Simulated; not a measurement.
# FeSi48C47 at 2 levels of theory: results, times and hardware

The system is a supercell of composition FeSi48C47. A run at the HSE06 level (96 atoms, 1×1×1 shifted k mesh) took 45 s, on one NVIDIA H100 GPU and 2 threads of an AMD EPYC 7R13 (Zen 3). Every run below took under a minute.

Cell: 96 atoms, edges of 9.234, 10.663 and 10.076 Å, angles of 90°, 10.33 Å³ per atom. Single point with forces, populations and analysis of states, computed with an electronic-structure code. Settings: plane waves to 420 eV with PAW; a 1×1×1 shifted k mesh; no spin polarisation; symmetry off. HSE06 took 45 s on one NVIDIA H100 GPU and 2 threads of an AMD EPYC 7R13 (Zen 3). Result: largest force 0.095 eV/Å.

At one k point in this cell, the results of HSE06 may be off.

Starting cell: 96 atoms, edges of 9.234, 10.663 and 10.076 Å, angles of 90°, 10.33 Å³ per atom. Its atoms' positions may differ from those above. Relaxation of the atoms, run with an electronic-structure code. Further output: populations. Settings: plane waves to 420 eV with PAW; a 1×1×1 shifted k mesh; no spin polarisation; symmetry off. PBEsol took 13 s on one NVIDIA H100 GPU and 2 threads of an AMD EPYC 7R13 (Zen 3). Result: gap 1.38 eV.

The HSE06 run was launched with `dft run in.yaml --threads 2 --pin off --max-ram 20900MiB --runs-dir r --events-out ev --progress --plain --backend cuda --devices 0, --max-vram 18GiB`.

Times are wall-clock times, each measured once on a host shared with other jobs, which makes it rough. Other jobs may have used the GPU too. The times of the program are those of a development build of December 2026. Gaps lie between the cell's highest filled and lowest empty level on the k mesh. The results hold for the settings shown, and need not be converged.
